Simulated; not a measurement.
# How long does r²SCAN take for Sn2H3Br?

The system is a crystal of composition Sn2H3Br. A run at the r²SCAN level (6 atoms, 6×6×6 k mesh) took 27 s, on 1 thread of an Intel Xeon at 2.5 GHz (Skylake/Cascade Lake). Every run below took under five minutes.

Cell: 6 atoms, space group P-3m1, edges of 5.262, 5.262 and 5.400 Å, angles of 90°, 90° and 120°, 21.58 Å³ per atom. Single points with forces and stress, run with an electronic-structure code. Settings: a 6×6×6 k mesh; no spin polarisation. Hardware for each run: 1 thread of an Intel Xeon at 2.5 GHz (Skylake/Cascade Lake).

| Method | Basis | Gap (eV) | Pressure (GPa) | Largest force (eV/Å) | Wall time | Notes |
| --- | --- | --- | --- | --- | --- | --- |
| PBE | PAW, 420 eV | 0.84 | 0.0 | 0.001 | 3.0 min | also bands on a path, DOS, Bader charges, populations and fields on a grid |
| r²SCAN | PAW, 500 eV | 1.04 | −0.9 | 0.169 | 27 s |  |

No cost ratio is given, since the runs differ in settings.

The r²SCAN run was launched with `dft run input.yaml --threads 1 --pin off --max-ram 2560MiB --backend cpu --events-out ev --progress --plain --runs-dir out`.

Times are wall-clock times, each measured once on a shared host, where other jobs can slow it. The times of the program are those of a development build of December 2026. Gaps are read on the k mesh, which can miss the band edges. Results belong to these settings; their convergence is not shown here.
